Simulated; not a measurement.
# C3H4B: results and run times by method

C3H4B (SMILES [CH]1[BH-]2[CH+]C12) has 8 atoms, and is taken here as neutral and with spin multiplicity 2. A run at the CCSD(T)/def2-SVP level (76 basis functions) finished in 7.5 s, on 1 thread of an Intel Xeon Platinum 8175M (Skylake).

Neighbour distances: C–C 1.42 Å, B–C 1.56 to 1.95 Å, C–H 1.09 to 1.10 Å, B–H 1.20 Å. Single points, run with an electronic-structure code. Settings: unrestricted. Hardware for each run: 1 thread of an Intel Xeon Platinum 8175M (Skylake).

| Method | Basis | Energy (hartree) | Correlation energy (hartree) | Dipole (D) | Wall time | Notes |
| --- | --- | --- | --- | --- | --- | --- |
| PBE0 | def2-TZVPD (184 functions) | −141.33082 | – | 1.28 | 11 s | also forces |
| MP2 | def2-TZVPP (180 functions) | −141.10732 | −0.53156 | – | 6.0 s | 4 frozen orbitals |
| CCSD(T) | def2-SVP (76 functions) | −140.92443 | −0.50146 | – | 7.5 s | 4 frozen orbitals |

No ratio to PBE0/def2-TZVPD is drawn for MP2/def2-TZVPP or CCSD(T)/def2-SVP, since the runs differ in settings. ⟨S²⟩ of the unrestricted determinant reaches 0.91, against 0.75 for a pure spin state.

Another geometry was used too. Neighbour distances: C–C 1.40 Å, B–C 1.54 to 1.94 Å, C–H 1.07 to 1.08 Å, B–H 1.16 Å. Single point, computed with an electronic-structure code. Settings: def2-SVP (76 functions); unrestricted; no search from other starts. r²SCAN-D4 took 3.3 s on 1 thread of an Intel Xeon Platinum 8175M (Skylake). Result: energy −141.26737 hartree.

The CCSD(T)/def2-SVP run was launched with `dft run input.yaml --threads 1 --pin off --max-ram 2610MiB --events-out events.jsonl --progress --plain --runs-dir runs`.

Each time is the wall time of a single run on a host shared with other jobs, which makes it rough. The times of the program are those of a development build of December 2026. Unless noted, its times include a search for a lower state from other starts. Results belong to these settings; their convergence is not shown here.
